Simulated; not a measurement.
# How long does CCSD(T) take for C3H5S?

C3H5S has 9 atoms, and is taken here with a charge of +1 and with spin multiplicity 1. A run at the CCSD(T)/def2-TZVPP level (205 basis functions) took 73 s, on 2 threads of an Arm Neoverse V2. Every run below took under five minutes.

Neighbour distances: C–S 1.68 Å, C–C 1.36 to 1.40 Å, S–H 1.35 to 1.38 Å, C–H 1.09 Å. Single points, computed with an electronic-structure code. Settings: def2-TZVPP (205 functions). Each one ran with 2 threads of an Arm Neoverse V2.
- PBE-D4: 2.5 s; energy −514.81105 hartree
- r²SCAN-D4: 4.2 s; energy −515.03240 hartree
- B3LYP-D4: 2.6 s; energy −515.16377 hartree
- PBE0-D4: 2.9 s; energy −514.84777 hartree, HOMO–LUMO gap 3.41 eV
- ωB97M-V: 9.5 s; energy −515.04425 hartree
- CCSD(T) (8 frozen orbitals): 73 s; energy −514.39087 hartree, correlation energy −0.71136 hartree

With matching settings and hardware, r²SCAN-D4 took about 1.7 times as long as PBE-D4, ωB97M-V about 3.9 times and CCSD(T) about 29 times.

The CCSD(T) run was launched with `dft run in.yaml --threads 2 --pin off --events-out ev --progress --plain --max-ram 4352MiB`.

Times are wall-clock times, each measured once on a shared host, where other jobs can slow it. The program was a development build of December 2026, and later builds may differ in speed. Unless noted, its times include a search for a lower state from other starts. The results hold for the settings shown, and need not be converged.
